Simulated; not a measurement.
# What r²SCAN and CCSD(T) cost for CH4NaOSb

CH4NaOSb (SMILES [CH3][Sb]1[OH+][Na-]1) has 8 atoms, and is taken here as neutral and with spin multiplicity 1. A run at the CCSD(T)/def2-SVP level (89 basis functions) finished in 37 s, on 1 thread of an AMD EPYC (Zen 3). Every run below took under a minute.

Neighbour distances include: Na–Sb 2.91 Å, Sb–O 2.16 Å, C–Sb 2.22 Å, Na–O 2.16 Å. Single points, run with an electronic-structure code. Settings: core potential. Each run used 1 thread of an AMD EPYC (Zen 3).

| Method | Basis | Energy (hartree) | Correlation energy (hartree) | HOMO–LUMO gap (eV) | Dipole (D) | Wall time | Notes |
| --- | --- | --- | --- | --- | --- | --- | --- |
| PBE0 | def2-TZVPD (204 functions) | −518.13599 | – | 2.66 | 5.86 | 33 s | also forces |
| MP2 | def2-TZVPP (200 functions) | −517.19671 | −0.95140 | – | – | 30 s | 7 frozen orbitals |
| CCSD(T) | def2-SVP (89 functions) | −516.54765 | −0.50952 | – | – | 37 s | 7 frozen orbitals |

No ratio to PBE0/def2-TZVPD is drawn for MP2/def2-TZVPP or CCSD(T)/def2-SVP, since the runs differ in settings.

Another geometry was used too. Neighbour distances include: Na–Sb 2.92 Å, Sb–O 2.15 Å, C–Sb 2.18 Å, Na–O 2.06 Å. Single point, run with an electronic-structure code. Settings: def2-SVP (89 functions); no search from other starts; core potential. r²SCAN-D4 took 8.1 s on 1 thread of an AMD EPYC (Zen 3). Result: energy −518.15477 hartree.

The CCSD(T)/def2-SVP run was launched with `dft run input.yaml --threads 1 --pin off --max-ram 2610MiB --events-out events.jsonl --progress --plain --runs-dir runs`.

Times are wall-clock times, each measured once on a shared host, where other jobs can slow it. The program was a development build of December 2026, and later builds may differ in speed. Unless noted, its times include a search for a lower state from other starts. The results hold for the settings shown, and need not be converged.
